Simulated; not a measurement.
# The cost of calculations on C4H3NO2S

C4H3NO2S (SMILES O=C(O)c1cnsc1) has 11 atoms, and is taken here as neutral and with spin multiplicity 3, which need not be its ground state. A run at the PBE0/def2-SVPD level (197 basis functions) needed 19 s, on 4 threads of an Arm Neoverse V1. Every run below took under a minute.

Neighbour distances include: N–S 1.68 Å, C–S 1.71 Å, C–O 1.21 to 1.35 Å, C–N 1.31 Å. Single point, run with an electronic-structure code. Settings: def2-SVPD (197 functions); unrestricted. PBE0 took 19 s on 4 threads of an Arm Neoverse V1. Result: energy −756.58710 hartree.

Another geometry was used too. Neighbour distances include: N–S 1.63 Å, C–S 1.70 Å, C–O 1.20 to 1.34 Å, C–N 1.30 Å. Single point, computed with an electronic-structure code. Settings: def2-SVP (131 functions); unrestricted; no search from other starts. r²SCAN-D4 took 5.4 s on 4 threads of an Arm Neoverse V1. Result: energy −756.87600 hartree.

The PBE0/def2-SVPD run was launched with `dft run input.yaml --threads 4 --pin off --max-ram 7830MiB --events-out events.jsonl --progress --plain --runs-dir runs`.

Times are wall-clock times, each measured once on a shared host, where other jobs can slow it. The times of the program are those of a development build of December 2026. Unless noted, its times include a search for a lower state from other starts. The results hold for the settings shown, and need not be converged.
